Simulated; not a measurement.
# The cost of calculations on AsNH6O4

The system is a periodic cell of composition AsNH6O4. A relaxation of cell and atoms at the r²SCAN level (24 atoms, 4×4×4 k mesh) took 52 s, on 8 threads of an Arm Neoverse V1. Every run below took under a minute.

Starting cell: 24 atoms, space group I-42d, edges of 6.674 Å, angles of 109.5°, 109.5° and 109.4°, 9.53 Å³ per atom. Relaxations of cell and atoms, run with an electronic-structure code. Settings: a 4×4×4 k mesh; no spin polarisation.
- LDA (plane waves to 420 eV with PAW): 15 s on 8 threads of an Intel Xeon Platinum 8488C (Sapphire Rapids); relaxed volume 8.97 Å³/atom, gap 4.47 eV
- PBEsol (plane waves to 420 eV with PAW): 21 s on 8 threads of an Arm Neoverse V1; relaxed volume 9.42 Å³/atom, gap 4.43 eV
- r²SCAN (plane waves to 500 eV with PAW): 52 s on 8 threads of an Arm Neoverse V1; relaxed volume 9.37 Å³/atom, gap 5.10 eV

No ratio to LDA is drawn for r²SCAN, since the runs differ in hardware and settings.

The r²SCAN run was launched with `dft run input.yaml --threads 8 --pin off --max-ram 22528MiB --backend cpu --events-out ev --progress --plain --runs-dir out`.

Each time is the wall time of a single run on a host shared with other jobs, which makes it rough. The times of the program are those of a development build of December 2026. Gaps are read on the k mesh, which can miss the band edges. The results hold for the settings shown, and need not be converged.
